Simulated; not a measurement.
# CH2InN: results and run times by method

CH2InN has 5 atoms, and is taken here as neutral and with spin multiplicity 1. A run at the CCSD(T)/def2-TZVPP level (140 basis functions) finished in 16 s, on 2 threads of an Intel Xeon Platinum 8375C (Ice Lake). Every run below took under a minute.

Neighbour distances: C–N 1.14 Å, In–H 1.85 Å, C–H 1.07 Å. No bond of normal length joins CHN and InH, which come within 2.77 Å. Single points, computed with an electronic-structure code. Settings: core potential. Each one ran with 2 threads of an Intel Xeon Platinum 8375C (Ice Lake).

| Method | Basis | Energy (hartree) | Correlation energy (hartree) | HOMO–LUMO gap (eV) | Dipole (D) | Wall time | Notes |
| --- | --- | --- | --- | --- | --- | --- | --- |
| BLYP-D4 | def2-TZVPP (140 functions) | −284.13369 | – | 2.07 | – | 1.2 s |  |
| revPBE-D4 | def2-TZVPP (140 functions) | −284.22231 | – | 2.14 | – | 1.1 s |  |
| B97M-V | def2-TZVPP (140 functions) | −284.17806 | – | 2.27 | – | 4.3 s |  |
| r²SCAN-D4 | def2-TZVPP (140 functions) | −284.19417 | – | 2.50 | 4.59 | 2.5 s | also forces |
| HSE06-D4 | def2-TZVPP (140 functions) | −284.06059 | – | 2.98 | – | 2.1 s |  |
| PBE0-D4 | def2-TZVPP (140 functions) | −284.06704 | – | 3.73 | – | 1.6 s |  |
| r²SCANh-D4 | def2-TZVPP (140 functions) | −284.17343 | – | 3.11 | – | 2.4 s |  |
| B2PLYP | def2-TZVPP (140 functions) | −283.90013 | – | – | – | 3.2 s | 6 frozen orbitals |
| MP2 | def2-QZVPP (256 functions) | −283.53098 | −0.83330 | – | – | 7.0 s | 6 frozen orbitals |
| RPA@PBE | def2-TZVPP (140 functions) | −283.59414 | −0.93932 | – | – | 2.5 s | 6 frozen orbitals |
| CCSD(T) | def2-TZVPP (140 functions) | −283.34671 | −0.65385 | – | – | 16 s | 6 frozen orbitals |

At the same numerical settings on the same kind of machine, B2PLYP/def2-TZVPP took about 2.5 times as long as BLYP-D4/def2-TZVPP, RPA@PBE/def2-TZVPP about 2.0 times and CCSD(T)/def2-TZVPP about 13 times. No ratio to BLYP-D4/def2-TZVPP is drawn for r²SCAN-D4/def2-TZVPP or MP2/def2-QZVPP, since the runs differ in settings.

The CCSD(T)/def2-TZVPP run was launched with `dft run in.yaml --threads 2 --pin off --events-out ev --progress --plain --max-ram 4352MiB`.

Times are wall-clock times, each measured once on a shared host, where other jobs can slow it. The times of the program are those of a development build of December 2026. Unless noted, its times include a search for a lower state from other starts. Results belong to these settings; their convergence is not shown here.
